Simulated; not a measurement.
# What PBE and CCSD(T) cost for C2H6FNOSi

C2H6FNOSi has 12 atoms, and is taken here as neutral and with spin multiplicity 1. A run at the CCSD(T)/def2-TZVPP level (281 basis functions) needed 5.9 min, on 4 threads of an Arm Neoverse V2.

Neighbour distances include: Si–F 1.65 Å, Si–O 1.90 Å, C–O 1.27 Å, C–N 1.33 Å. Single points, run with an electronic-structure code. Each run used 4 threads of an Arm Neoverse V2.

| Method | Basis | Energy (hartree) | Correlation energy (hartree) | HOMO–LUMO gap (eV) | Dipole (D) | Wall time | Notes |
| --- | --- | --- | --- | --- | --- | --- | --- |
| PBE-D4 | def2-TZVPP (281 functions) | −598.84171 | – | 2.55 | 6.47 | 3.0 s | also forces |
| r²SCAN-D4 | def2-TZVPP (281 functions) | −599.14386 | – | 2.85 | 6.78 | 5.5 s | also forces |
| PBE0-D4 | def2-TZVPP (281 functions) | −598.87324 | – | 4.35 | – | 3.6 s |  |
| ωB97M-V | def2-TZVPP (281 functions) | −599.20037 | – | 8.38 | 7.24 | 14 s | also forces |
| ωB97X-V | def2-TZVPP (281 functions) | −599.17268 | – | 8.56 | – | 9.0 s |  |
| B2PLYP | def2-TZVPP (281 functions) | −598.98565 | – | – | – | 7.5 s | 10 frozen orbitals |
| MP2 | def2-QZVPP (535 functions) | −598.34676 | −1.22638 | – | – | 32 s | 10 frozen orbitals |
| CCSD(T) | def2-TZVPP (281 functions) | −598.31674 | −1.22000 | – | – | 5.9 min | 10 frozen orbitals |

At the same numerical settings on the same kind of machine, r²SCAN-D4/def2-TZVPP took about 1.8 times as long as PBE-D4/def2-TZVPP, and ωB97M-V/def2-TZVPP about 4.5 times. No ratio to PBE-D4/def2-TZVPP is drawn for the other higher levels, since the runs differ in settings.

The CCSD(T)/def2-TZVPP run was launched with `dft run in.yaml --threads 4 --pin off --events-out ev --progress --plain --max-ram 10444MiB`.

Each time is the wall time of a single run on a shared host, where other jobs can slow it. The times of the program are those of a development build of December 2026. Unless noted, its times include a search for a lower state from other starts. The results hold for the settings shown, and need not be converged.
